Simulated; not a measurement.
# NbN: results and run times by method

NbN has 2 atoms, and is taken here as neutral and with spin multiplicity 1. A run at the CCSDT(Q)/def2-SVP level (45 basis functions) finished in 83 s, on 1 thread of an Intel Xeon at 2.5 GHz.

Neighbour distances: Nb–N 1.64 Å. Single points, run with an electronic-structure code. Settings: def2-SVP (45 functions); core potential. Each run used 1 thread of an Intel Xeon at 2.5 GHz.

| Method | Energy (hartree) | Correlation energy (hartree) | Dipole (D) | Wall time | Notes |
| --- | --- | --- | --- | --- | --- |
| PBE | −111.53597 | – | – | 53 s | unrestricted |
| r²SCAN | −111.56553 | – | 3.74 | 54 s | unrestricted; also forces |
| HF | −110.66475 | – | – | 19 s | unrestricted |
| B3LYP | −111.58479 | – | – | 46 s | unrestricted |
| r²SCAN0 | −111.50186 | – | – | 32 s | unrestricted |
| ωB97X-V | −111.49370 | – | – | 50 s | unrestricted |
| B2PLYP | −111.35469 | – | – | 33 s | 5 frozen orbitals; unrestricted |
| RPA@PBE | −111.08226 | −0.45721 | – | 43 s | 5 frozen orbitals; unrestricted |
| CCSD(T) | −110.95585 | −0.34406 | – | 43 s | 5 frozen orbitals; also forces |
| CCSDT(Q) | −110.96041 | −0.34861 | – | 83 s | 5 frozen orbitals |

No ratio to PBE is drawn for the higher levels, because of different settings or searches for a lower state. ⟨S²⟩ of the unrestricted determinant reaches 1.24, against 0.00 for a pure spin state. CCSDT(Q) lies 4.56 millihartree below CCSD(T). A busy host probably lengthened several of these runs.

The CCSDT(Q) run was launched with `dft run in.yaml --threads 1 --pin off --events-out ev --progress --plain --max-ram 2393MiB`.

Times are wall-clock times, each measured once on a host shared with other jobs, which makes it rough. The program was a development build of December 2026, and later builds may differ in speed. Unless noted, its times include a search for a lower state from other starts. The results hold for the settings shown, and need not be converged.
